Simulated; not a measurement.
What r²SCAN and CCSD(T) cost for C4H7BSSi

C4H7BSSi (SMILES [SiH3]C1=CC=C(S)B1) has 14 atoms, and is taken here as neutral and with spin multiplicity 1. A run at the CCSD(T)/def2-SVP level (141 basis functions) took 77 s, on 2 threads of an AMD EPYC (Zen 3). Every run below took under five minutes.

Neighbour distances include: C–S 1.73 Å, Si–C 1.85 Å, C–C 1.36 to 1.48 Å, B–C 1.56 to 1.62 Å. Single points, run with an electronic-structure code. Each run used 2 threads of an AMD EPYC (Zen 3).

Method   Basis                       Energy (hartree)  Correlation energy (hartree)  Wall time  Notes
MP2      def2-TZVPP (337 functions)  −867.74218        −1.01657                      46 s       15 frozen orbitals
CCSD(T)  def2-SVP (141 functions)    −867.22072        −0.93092                      77 s       15 frozen orbitals

No ratio is drawn from the two times, since the runs differ in settings.

Another geometry was used too. Neighbour distances include: C–S 1.75 Å, Si–C 1.87 Å, C–C 1.35 to 1.47 Å, B–C 1.56 to 1.59 Å. Single point, computed with an electronic-structure code. Settings: def2-SVP (141 functions); no search from other starts. r²SCAN-D4 took 6.6 s on 2 threads of an AMD EPYC (Zen 3). Result: energy −868.59354 hartree, HOMO–LUMO gap 1.29 eV.

The CCSD(T)/def2-SVP run was launched with:
    dft run input.yaml --threads 2 --pin off --max-ram 5220MiB --events-out events.jsonl --progress --plain --runs-dir runs

Times are wall-clock times, each measured once on a shared host, where other jobs can slow it. The program was a development build of December 2026, and later builds may differ in speed. Unless noted, its times include a search for a lower state from other starts. The results hold for the settings shown, and need not be converged.
